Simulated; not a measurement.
# Timings for C2H8AlFSi: HF and r²SCAN

C2H8AlFSi has 13 atoms, and is taken here as neutral and with spin multiplicity 1. A run at the r²SCAN-D4/def2-SVP level (118 basis functions) took 3.9 s, on 2 threads of an Intel Xeon at 2.5 GHz (Skylake/Cascade Lake). Every run below took under ten seconds.

Neighbour distances include: Al–F 1.69 Å, Si–C 1.81 to 1.89 Å, Al–C 2.20 Å, Si–H 1.46 Å. Single points, run with an electronic-structure code. Hardware for each run: 2 threads of an Intel Xeon at 2.5 GHz (Skylake/Cascade Lake).

| Method | Basis | Energy (hartree) | Wall time | Notes |
| --- | --- | --- | --- | --- |
| r²SCAN-D4 | def2-SVP (118 functions) | −712.37201 | 3.9 s | no search from other starts |
| HF | STO-3G (41 functions) | −702.08771 | 0.57 s |  |

No cost ratio is given, since the runs differ in settings.

The r²SCAN-D4/def2-SVP run was launched with `dft run input.yaml --threads 2 --pin off --max-ram 4350MiB --events-out events.jsonl --progress --plain --runs-dir runs`.

Each time is the wall time of a single run on a host shared with other jobs, which makes it rough. The times of the program are those of a development build of December 2026. Unless noted, its times include a search for a lower state from other starts. The results hold for the settings shown, and need not be converged.
